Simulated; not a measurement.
# CH6BBrSi: results and run times by method

CH6BBrSi (SMILES BC([SiH3])Br) has 10 atoms, and is taken here as neutral and with spin multiplicity 1. A run at the CCSD(T)/def2-TZVPP level (236 basis functions) took 2.1 min, on 4 threads of an Arm Neoverse V1. Every run below took under five minutes.

Neighbour distances include: C–Br 1.95 Å, Si–C 1.91 Å, B–C 1.53 Å, Si–H 1.48 to 1.49 Å. Single points, computed with an electronic-structure code. Each run used 4 threads of an Arm Neoverse V1.

| Method | Basis | Energy (hartree) | Correlation energy (hartree) | HOMO–LUMO gap (eV) | Dipole (D) | Wall time | Notes |
| --- | --- | --- | --- | --- | --- | --- | --- |
| PBE-D4 | def2-TZVPP (236 functions) | −2929.57895 | – | 3.70 | 1.37 | 2.6 s | also forces |
| r²SCAN-D4 | def2-TZVPP (236 functions) | −2930.13300 | – | 4.28 | 1.49 | 4.7 s | also forces |
| PBE0-D4 | def2-TZVPP (236 functions) | −2929.71496 | – | 5.88 | – | 3.2 s |  |
| ωB97M-V | def2-TZVPP (236 functions) | −2930.00752 | – | 10.02 | 1.46 | 12 s | also forces |
| ωB97X-V | def2-TZVPP (236 functions) | −2929.92340 | – | 10.39 | – | 8.5 s |  |
| B2PLYP | def2-TZVPP (236 functions) | −2929.64589 | – | – | – | 6.0 s | 16 frozen orbitals |
| MP2 | def2-QZVPP (453 functions) | −2928.49319 | −1.02396 | – | – | 22 s | 16 frozen orbitals |
| CCSD(T) | def2-TZVPP (236 functions) | −2928.16181 | −0.75410 | – | – | 2.1 min | 16 frozen orbitals |

With matching settings and hardware, r²SCAN-D4/def2-TZVPP took about 1.8 times as long as PBE-D4/def2-TZVPP, and ωB97M-V/def2-TZVPP about 4.7 times. No ratio to PBE-D4/def2-TZVPP is drawn for the other higher levels, since the runs differ in settings.

The CCSD(T)/def2-TZVPP run was launched with `dft run in.yaml --threads 4 --pin off --events-out ev --progress --plain --max-ram 10444MiB`.

Times are wall-clock times, each measured once on a host shared with other jobs, which makes it rough. The times of the program are those of a development build of December 2026. Unless noted, its times include a search for a lower state from other starts. Results belong to these settings; their convergence is not shown here.
